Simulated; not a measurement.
# Timings for GaBSiH6: LDA, CCSD(T) and more

GaBSiH6 (SMILES [SiH3][BH][GaH2]) has 9 atoms, and is taken here as neutral and with spin multiplicity 1. A run at the CCSD(T)/def2-TZVPP level (205 basis functions) took 23 s, on 2 threads of an AMD EPYC 9R45 (Zen 5). Every run below took under a minute.

Neighbour distances include: Ga–B 2.06 Å, B–Si 2.01 Å, Ga–H 1.57 to 1.58 Å, Si–H 1.49 to 1.50 Å. Single points, computed with an electronic-structure code. Hardware for each run: 2 threads of an AMD EPYC 9R45 (Zen 5).

| Method | Basis | Energy (hartree) | Correlation energy (hartree) | HOMO–LUMO gap (eV) | Dipole (D) | Wall time | Notes |
| --- | --- | --- | --- | --- | --- | --- | --- |
| LDA | def2-TZVPP (205 functions) | −2238.20881 | – | 2.58 | – | 0.60 s |  |
| revPBE-D4 | def2-TZVPP (205 functions) | −2242.55792 | – | 2.75 | – | 0.95 s |  |
| B97M-V | def2-TZVPP (205 functions) | −2242.32328 | – | 3.21 | – | 3.8 s |  |
| r²SCAN-D4 | def2-TZVPP (205 functions) | −2242.69007 | – | 3.20 | 0.50 | 1.9 s | also forces |
| HSE06-D4 | def2-TZVPP (205 functions) | −2242.32399 | – | 3.95 | – | 1.4 s |  |
| PBE0-D4 | def2-TZVPP (205 functions) | −2242.33440 | – | 4.73 | – | 1.3 s |  |
| r²SCAN0-D4 | def2-TZVPP (205 functions) | −2242.66001 | – | 5.03 | – | 1.9 s |  |
| B2PLYP | def2-TZVPP (205 functions) | −2242.22604 | – | – | – | 2.2 s | 15 frozen orbitals |
| MP2 | def2-QZVPP (396 functions) | −2241.08606 | −0.72212 | – | – | 9.0 s | 15 frozen orbitals |
| RPA@PBE | def2-TZVPP (205 functions) | −2241.10133 | −0.84839 | – | – | 1.8 s | 15 frozen orbitals |
| CCSD(T) | def2-TZVPP (205 functions) | −2240.83631 | −0.52309 | – | – | 23 s | 15 frozen orbitals |

On like hardware and at like settings, B2PLYP/def2-TZVPP took about 0.60 times as long as B97M-V/def2-TZVPP, RPA@PBE/def2-TZVPP about 0.47 times and CCSD(T)/def2-TZVPP about 6.0 times. A ratio under one can come from fewer iterations or a quieter host. No ratio to B97M-V/def2-TZVPP is drawn for MP2/def2-QZVPP, since the runs differ in settings.

The CCSD(T)/def2-TZVPP run was launched with `dft run in.yaml --threads 2 --pin off --events-out ev --progress --plain --max-ram 4352MiB`.

Each time is the wall time of a single run on a host shared with other jobs, which makes it rough. The program was a development build of December 2026, and later builds may differ in speed. Unless noted, its times include a search for a lower state from other starts. Results belong to these settings; their convergence is not shown here.
